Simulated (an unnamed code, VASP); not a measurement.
# The cost of calculations on PbTeI6

The system is a crystal of composition PbTeI6. A relaxation of cell and atoms at the r²SCAN+rVV10 level (8 atoms, 4×4×4 k mesh) needed 71 s in the unnamed code, on 4 threads of an Arm Neoverse V1.

Starting cell: 8 atoms, space group Fm-3m, edges of 8.529 Å, angles of 60°, 54.84 Å³ per atom. Relaxation of cell and atoms, run with the unnamed code. Settings: plane waves to 500 eV with PAW; a 4×4×4 k mesh; no spin polarisation. r²SCAN+rVV10 took 71 s on 4 threads of an Arm Neoverse V1. Result: relaxed volume 55.60 Å³/atom, gap 0.07 eV.

The cell is the same as at the start above. Single point with forces, stress and fields on a grid, computed with VASP 6.6.1. Settings: plane waves to 520 eV with PAW (I, Pb_d, Te); a 4×4×4 k mesh; no spin polarisation. PBEsol result: no gap, pressure 0.0 GPa.

The r²SCAN+rVV10 run was launched with `dft run input.yaml --threads 4 --pin off --max-ram 4608MiB --backend cpu --events-out ev --progress --plain --runs-dir out`.

Each time is the wall time of a single run on a shared host, where other jobs can slow it. The unnamed code was a development build of December 2026, and later builds may differ in speed. Gaps are read on the k mesh, which can miss the band edges. The results hold for the settings shown, and need not be converged.
